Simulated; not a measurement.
# GaGeSiH6: results and run times by method

GaGeSiH6 has 9 atoms, and is taken here with a charge of +1 and with spin multiplicity 3, which need not be its ground state. A run at the PBE0/def2-TZVPD level (205 basis functions) took 26 s, on 1 thread of an Intel Xeon 6975P-C (Granite Rapids). Every run below took under a minute.

Neighbour distances: Ge–Si 2.40 Å, Ge–H 1.54 to 1.61 Å, Si–H 1.48 to 1.53 Å. No bond of normal length joins Ga and GeSiH6, which come within 2.19 Å. Single point, run with an electronic-structure code. Settings: def2-TZVPD (205 functions); unrestricted. PBE0 took 26 s on 1 thread of an Intel Xeon 6975P-C (Granite Rapids). Result: energy −4293.91131 hartree.

Another geometry was used too. Neighbour distances: Ge–Si 2.38 Å, Ge–H 1.53 to 1.61 Å, Si–H 1.49 to 1.54 Å. No bond of normal length joins Ga and GeSiH6, which come within 2.11 Å. Single point, run with an electronic-structure code. Settings: def2-SVP (112 functions); unrestricted; no search from other starts. r²SCAN-D4 took 3.9 s on 1 thread of an Intel Xeon 6975P-C (Granite Rapids). Result: energy −4293.90906 hartree.

The PBE0/def2-TZVPD run was launched with `dft run input.yaml --threads 1 --pin off --max-ram 2610MiB --events-out events.jsonl --progress --plain --runs-dir runs`.

Each time is the wall time of a single run on a shared host, where other jobs can slow it. The program was a development build of December 2026, and later builds may differ in speed. Unless noted, its times include a search for a lower state from other starts. The results hold for the settings shown, and need not be converged.
